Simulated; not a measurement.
# How long does r²SCAN take for C5H6BNSi?

C5H6BNSi (SMILES N#CC1=C([SiH3])BC=C1) has 14 atoms, and is taken here as neutral and with spin multiplicity 1. A run at the r²SCAN-D4/def2-SVP level (146 basis functions) needed 3.6 s, on 2 threads of an Arm Neoverse V2. Every run below took under ten seconds.

Neighbour distances include: Si–C 1.88 Å, C–N 1.15 Å, C–C 1.34 to 1.49 Å, B–C 1.57 to 1.59 Å. Single points, computed with an electronic-structure code. Each one ran with 2 threads of an Arm Neoverse V2.
- r²SCAN-D4 (def2-SVP, 146 functions; no search from other starts): 3.6 s; energy −562.66412 hartree, HOMO–LUMO gap 1.84 eV
- HF (STO-3G, 50 functions): 0.28 s; energy −554.15630 hartree

No ratio is drawn from the two times, since the runs differ in settings.

The r²SCAN-D4/def2-SVP run was launched with `dft run input.yaml --threads 2 --pin off --max-ram 5220MiB --events-out events.jsonl --progress --plain --runs-dir runs`.

Each time is the wall time of a single run on a shared host, where other jobs can slow it. The program was a development build of December 2026, and later builds may differ in speed. Unless noted, its times include a search for a lower state from other starts. Results belong to these settings; their convergence is not shown here.
